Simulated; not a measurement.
# ZrH2SCl3F: results and run times by method

ZrH2SCl3F has 8 atoms, and is taken here as neutral and with spin multiplicity 1. A geometry optimisation at the PBE0/def2-SVP level (127 basis functions) needed 46 s, on 4 threads of an Arm Neoverse V2. Every run below took under a minute.

Neighbour distances at the start: Zr–Cl 2.32 to 2.48 Å, Zr–F 1.87 Å, S–H 1.35 to 1.38 Å. No bond of normal length joins ZrCl3F and H2S, which come within 2.57 Å. Geometry optimisation, run with an electronic-structure code. Settings: def2-SVP (127 functions); core potential. PBE0 took 46 s on 4 threads of an Arm Neoverse V2. Result: energy −1925.89395 hartree, dipole 4.06 D.

Neighbour distances at the start: Zr–Cl 2.35 to 2.48 Å, Zr–F 1.87 Å, S–H 1.34 to 1.37 Å. No bond of normal length joins ZrCl3F and H2S, which come within 2.58 Å. Geometry optimisation, run with an electronic-structure code. Settings: def2-SVP (127 functions); core potential. HF took 26 s on 2 threads of an AMD EPYC 9R45 (Zen 5). Result: energy −1922.86969 hartree, dipole 4.36 D.

The PBE0 run was launched with `dft run input.yaml --threads 4 --pin off --max-ram 5120MiB --backend cpu --events-out ev --progress --plain --runs-dir out`.

Times are wall-clock times, each measured once on a shared host, where other jobs can slow it. The program was a development build of December 2026, and later builds may differ in speed. Unless noted, its times include a search for a lower state from other starts. Results belong to these settings; their convergence is not shown here.
